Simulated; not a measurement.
What PBE and MP2 cost for W3S8

W3S8 has 11 atoms, and is taken here as neutral and with spin multiplicity 3, which need not be its ground state. A run at the MP2/def2-SVP level (240 basis functions) took 28 s, on 4 threads of an Intel Xeon Platinum 8488C (Sapphire Rapids), building on an earlier run. Every run below took under a minute.

Neighbour distances: W–W 3.07 to 3.96 Å, W–S 2.12 to 2.43 Å. Single points, run with an electronic-structure code. Settings: def2-SVP (240 functions); unrestricted; no search from other starts; core potential; started from an earlier run. Each run used 4 threads of an Intel Xeon Platinum 8488C (Sapphire Rapids).

Method      Energy (hartree)  Correlation energy (hartree)  Wall time  Notes
LDA         −3375.15828       –                             10 s
PBE-D4      −3385.17191       –                             17 s
r²SCAN-D4   −3386.26897       –                             35 s
PBE0-D4     −3385.20400       –                             24 s
r²SCAN0-D4  −3385.99970       –                             46 s
MP2         −3380.90998       −2.19418                      28 s       40 frozen orbitals

No ratio to PBE-D4 is drawn for the higher levels, because of a start from an earlier run. ⟨S²⟩ of the unrestricted determinant reaches 3.15, against 2.00 for a pure spin state.

The MP2 run was launched with:
    dft run in.yaml --threads 4 --pin off --events-out ev --progress --plain --max-ram 6963MiB

Times are wall-clock times, each measured once on a host shared with other jobs, which makes it rough. The times of the program are those of a development build of December 2026. The results hold for the settings shown, and need not be converged.
